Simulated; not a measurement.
# What PBE and PBE0 cost for Nb3Se6

Nb3Se6 has 9 atoms, and is taken here with a charge of +1 and with spin multiplicity 1. A run at the PBE0-D4/def2-TZVP level (408 basis functions) took 23 s, on 4 threads of an AMD EPYC 9R45 (Zen 5). Every run below took under a minute.

Neighbour distances: Nb–Nb 2.58 to 2.97 Å, Nb–Se 2.33 to 2.71 Å, Se–Se 2.38 Å. Single points, computed with an electronic-structure code. Settings: def2-TZVP (408 functions); no search from other starts; core potential. Each run used 4 threads of an AMD EPYC 9R45 (Zen 5).

| Method | Energy (hartree) | HOMO–LUMO gap (eV) | Wall time | Notes |
| --- | --- | --- | --- | --- |
| PBE-D4 | −14578.48048 | 0.74 | 7.0 s | started from an earlier run |
| r²SCAN-D4 | −14580.55027 | 0.86 | 14 s | started from an earlier run |
| PBE0-D4 | −14578.78289 | 2.16 | 23 s |  |

No ratio to PBE-D4 is drawn for r²SCAN-D4 or PBE0-D4, because of different settings or a start from an earlier run.

The PBE0-D4 run was launched with `dft run in.yaml --threads 4 --pin off --events-out ev --progress --plain --max-ram 6963MiB`.

Times are wall-clock times, each measured once on a shared host, where other jobs can slow it. The program was a development build of December 2026, and later builds may differ in speed. The results hold for the settings shown, and need not be converged.
